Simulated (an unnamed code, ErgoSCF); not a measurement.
Timings for BH3S: HF and ωB97

BH3S has 5 atoms, and is taken here with a charge of −1 and with spin multiplicity 2. A run at the ωB97/aug-pcseg-2 level (165 basis functions) finished in 35 s in the unnamed code, on 2 threads of an AMD EPYC 7R13 (Zen 3). Every run below took under a minute.

Neighbour distances: B–S 1.76 Å, S–H 1.34 Å, B–H 1.19 Å. Single point, run with ErgoSCF 3.8. Settings: 6-311+G** (70 functions); unrestricted. HF took 46 s on 1 thread of an Arm Neoverse N1. Result: energy −423.94058 hartree.

Another geometry was used too. Neighbour distances: B–S 1.57 Å, S–H 1.23 Å, B–H 1.04 to 1.42 Å. The geometry need not be a minimum. Single point with forces, run with the unnamed code. Settings: aug-pcseg-2 (165 functions); restricted open-shell; density fitting. ωB97 took 35 s on 2 threads of an AMD EPYC 7R13 (Zen 3). Result: energy −424.78164 hartree.

The ωB97/aug-pcseg-2 run was launched with:
    dft run in.yaml --threads 2 --pin off --events-out ev --progress --plain --max-ram 22528MiB --backend cpu

Each time is the wall time of a single run on a host shared with other jobs, which makes it rough. The times of the unnamed code are those of a development build of December 2026. Unless noted, its times include a search for a lower state from other starts. The results hold for the settings shown, and need not be converged.
